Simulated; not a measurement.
How long does r²SCAN take for WInO3?

The system is a crystal of composition WInO3. A run at the r²SCAN level (10 atoms, 6×6×6 k mesh) needed 2.8 min, on 1 thread of an Arm Neoverse N1. Every run below took under ten minutes.

Starting cell: 10 atoms, space group Cmcm, edges of 7.902, 7.902 and 5.293 Å, angles of 90°, 90° and 134.6°, 23.54 Å³ per atom. Relaxation of cell and atoms, computed with an electronic-structure code. Settings: plane waves to 420 eV with PAW; a 6×6×6 k mesh; no spin polarisation. PBE took 6.5 min on 1 thread of an Arm Neoverse N1. Result: relaxed volume 23.68 Å³/atom, no gap.

Another cell: 10 atoms, space group Cmcm, edges of 7.932, 7.932 and 5.280 Å, angles of 90°, 90° and 134.5°, 23.68 Å³ per atom. Single point with forces and stress, computed with an electronic-structure code. Settings: plane waves to 500 eV with PAW; a 6×6×6 k mesh; no spin polarisation. r²SCAN took 2.8 min on 1 thread of an Arm Neoverse N1. Result: no gap, pressure −2.6 GPa, largest force 0.539 eV/Å.

The forces show that the atoms are well away from equilibrium.

The r²SCAN run was launched with:
    dft run input.yaml --threads 1 --pin off --max-ram 2560MiB --backend cpu --events-out ev --progress --plain --runs-dir out

Times are wall-clock times, each measured once on a host shared with other jobs, which makes it rough. The program was a development build of December 2026, and later builds may differ in speed. The results hold for the settings shown, and need not be converged.
